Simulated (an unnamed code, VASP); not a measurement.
Timings for B4AsN3: PBE, HSE06 and more

The system is a crystal of composition B4AsN3. A run at the HSE06 level (8 atoms, 4×4×4 k mesh) took 25 s in the unnamed code, on 4 threads of an Arm Neoverse V2.

Cell: 8 atoms, space group P-43m, edges of 3.954 Å, angles of 90°, 7.72 Å³ per atom. Single points with forces, stress and bands on a path, computed with the unnamed code. Settings: no spin polarisation. Each run used 4 threads of an Arm Neoverse V2.

Method  Basis        k mesh  Gap (eV)  Pressure (GPa)  Largest force (eV/Å)  Wall time  Notes
PBE     PAW, 420 eV  6×6×6   0.74      3.2             0.266                 2.5 s
r²SCAN  PAW, 500 eV  6×6×6   1.04      0.0             0.002                 3.0 s      also fields on a grid
HSE06   PAW, 420 eV  4×4×4   1.77      −3.3            0.215                 25 s
PBE0    PAW, 420 eV  4×4×4   2.50      −3.2            0.211                 25 s       also fields on a grid

No ratio to PBE is drawn for r²SCAN, HSE06 or PBE0, since the runs differ in settings.

Starting cell: 8 atoms, space group P-43m, edges of 3.968 Å, angles of 90°, 7.81 Å³ per atom. Relaxation of cell and atoms, computed with VASP 6.6.1. Settings: plane waves to 600 eV with PAW (As, B, N); a 6×6×6 k mesh; no spin polarisation; r²SCAN. Result: relaxed volume 7.76 Å³/atom, gap 0.99 eV.

The HSE06 run was launched with:
    dft run input.yaml --threads 4 --pin off --max-ram 6451MiB --backend cpu --events-out ev --progress --plain --runs-dir out

Times are wall-clock times, each measured once on a shared host, where other jobs can slow it. The times of the unnamed code are those of a development build of December 2026. Gaps are read on the k mesh, which can miss the band edges. The results hold for the settings shown, and need not be converged.
